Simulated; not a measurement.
# Timings for C6H16Cl2N2Sn: LDA, CCSD(T) and more

C6H16Cl2N2Sn (SMILES CC(C)[NH][Sn]([Cl])([Cl])[NH]C(C)C) has 27 atoms, and is taken here as neutral and with spin multiplicity 1. A run at the CCSD(T)/def2-TZVPP level (606 basis functions) needed 99 s, on one NVIDIA H100 GPU and 11 threads of an AMD EPYC 7R13 (Zen 3). Every run below took under five minutes.

Neighbour distances include: Sn–Cl 2.33 Å, Sn–N 2.00 Å, C–N 1.46 Å, C–C 1.52 Å. Single points, computed with an electronic-structure code. Settings: core potential. Each one ran with one NVIDIA H100 GPU and 11 threads of an AMD EPYC 7R13 (Zen 3).

| Method | Basis | Energy (hartree) | Correlation energy (hartree) | HOMO–LUMO gap (eV) | Dipole (D) | Wall time | Notes |
| --- | --- | --- | --- | --- | --- | --- | --- |
| LDA | def2-TZVPP (606 functions) | −1476.30842 | – | 3.46 | – | 2.5 s |  |
| revPBE-D4 | def2-TZVPP (606 functions) | −1482.59616 | – | 3.65 | – | 2.5 s |  |
| B97M-V | def2-TZVPP (606 functions) | −1482.52171 | – | 4.26 | – | 3.7 s |  |
| r²SCAN-D4 | def2-TZVPP (606 functions) | −1482.58288 | – | 4.09 | 2.69 | 3.5 s | also forces |
| HSE06-D4 | def2-TZVPP (606 functions) | −1482.02941 | – | 5.09 | – | 3.5 s |  |
| LC-ωPBE | def2-TZVPP (606 functions) | −1482.33445 | – | 10.83 | – | 3.0 s |  |
| PBE0-D4 | def2-TZVPP (606 functions) | −1482.06864 | – | 5.86 | – | 2.7 s |  |
| B2PLYP | def2-TZVPP (606 functions) | −1481.97538 | – | – | – | 4.4 s | 22 frozen orbitals |
| MP2 | def2-QZVPP (1158 functions) | −1480.62509 | −2.53328 | – | – | 7.5 s | 22 frozen orbitals |
| RPA@PBE | def2-TZVPP (606 functions) | −1481.42212 | −3.50518 | – | – | 4.8 s | 22 frozen orbitals |
| CCSD(T) | def2-TZVPP (606 functions) | −1480.41588 | −2.36858 | – | – | 99 s | 22 frozen orbitals |

No ratio to LDA/def2-TZVPP is drawn for the higher levels, because of different settings or a GPU on a shared host.

The CCSD(T)/def2-TZVPP run was launched with `dft run in.yaml --threads 11 --pin off --events-out ev --progress --plain --max-ram 110592MiB --backend cuda --devices 0, --max-vram 75GiB`.

Each time is the wall time of a single run on a host shared with other jobs, which makes it rough. The times of the program are those of a development build of December 2026. Unless noted, its times include a search for a lower state from other starts. Results belong to these settings; their convergence is not shown here.
